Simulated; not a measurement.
The cost of calculations on WOCl3

WOCl3 has 5 atoms, and is taken here with a charge of +1 and with spin multiplicity 3, which need not be its ground state. A run at the HSE06-D4/def2-TZVP level (182 basis functions) needed 6.5 s, on 4 threads of an Arm Neoverse V2, building on an earlier run.

Neighbour distances: W–Cl 2.28 to 2.29 Å, W–O 1.70 Å. Single points, run with an electronic-structure code. Settings: def2-TZVP (182 functions); unrestricted; no search from other starts; core potential. Each run used 4 threads of an Arm Neoverse V2.

Method    Energy (hartree)  Wall time  Notes
PBE-D4    −1522.22624       13 s       started from an earlier run
HSE06-D4  −1522.21998       6.5 s      started from an earlier run
PBE0-D4   −1522.24567       8.5 s

No ratio to PBE-D4 is drawn for HSE06-D4 or PBE0-D4, because of different settings or a start from an earlier run.

The HSE06-D4 run was launched with:
    dft run in.yaml --threads 4 --pin off --events-out ev --progress --plain --max-ram 4787MiB

Times are wall-clock times, each measured once on a shared host, where other jobs can slow it. The program was a development build of December 2026, and later builds may differ in speed. Results belong to these settings; their convergence is not shown here.
